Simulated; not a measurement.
# RbS at 2 levels of theory: results, times and hardware

The system is a crystal of composition RbS. A relaxation of cell and atoms at the r²SCAN level (4 atoms, 8×8×8 k mesh) finished in 2.0 min, on 1 thread of an Arm Neoverse V1.

Starting cell: 4 atoms, space group Immm, edges of 6.081 Å, angles of 131.5°, 111.4° and 88.4°, 37.30 Å³ per atom. Relaxations of cell and atoms, computed with an electronic-structure code. Settings: an 8×8×8 k mesh; no spin polarisation. Each run used 1 thread of an Arm Neoverse V1.
- PBE (plane waves to 420 eV with PAW): 63 s; relaxed volume 38.44 Å³/atom, gap 1.68 eV
- r²SCAN (plane waves to 500 eV with PAW): 2.0 min; relaxed volume 37.42 Å³/atom, gap 2.02 eV

No ratio is drawn from the two times, since the runs differ in settings.

The r²SCAN run was launched with `dft run input.yaml --threads 1 --pin off --max-ram 2560MiB --backend cpu --events-out ev --progress --plain --runs-dir out`.

Each time is the wall time of a single run on a shared host, where other jobs can slow it. The program was a development build of December 2026, and later builds may differ in speed. Gaps are read on the k mesh, which can miss the band edges. Results belong to these settings; their convergence is not shown here.
